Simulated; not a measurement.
# What PBE and PBE0 cost for Mg3Te3

Mg3Te3 has 6 atoms, and is taken here with a charge of −1 and with spin multiplicity 2. A run at the PBE0-D4/def2-TZVPD level (282 basis functions) finished in 20 s, on 4 threads of an Arm Neoverse V2, building on an earlier run. Every run below took under a minute.

Neighbour distances: Mg–Te 2.61 to 2.69 Å, Mg–Mg 3.44 Å. Single points, run with an electronic-structure code. Settings: def2-TZVPD (282 functions); unrestricted; no search from other starts; core potential; started from an earlier run. Hardware for each run: 4 threads of an Arm Neoverse V2.

| Method | Energy (hartree) | Wall time |
| --- | --- | --- |
| PBE-D4 | −1404.28182 | 11 s |
| PBE0-D4 | −1404.39429 | 20 s |

No cost ratio is given, because of a start from an earlier run.

The PBE0-D4 run was launched with `dft run in.yaml --threads 4 --pin off --events-out ev --progress --plain --max-ram 4787MiB`.

Times are wall-clock times, each measured once on a host shared with other jobs, which makes it rough. The times of the program are those of a development build of December 2026. Results belong to these settings; their convergence is not shown here.
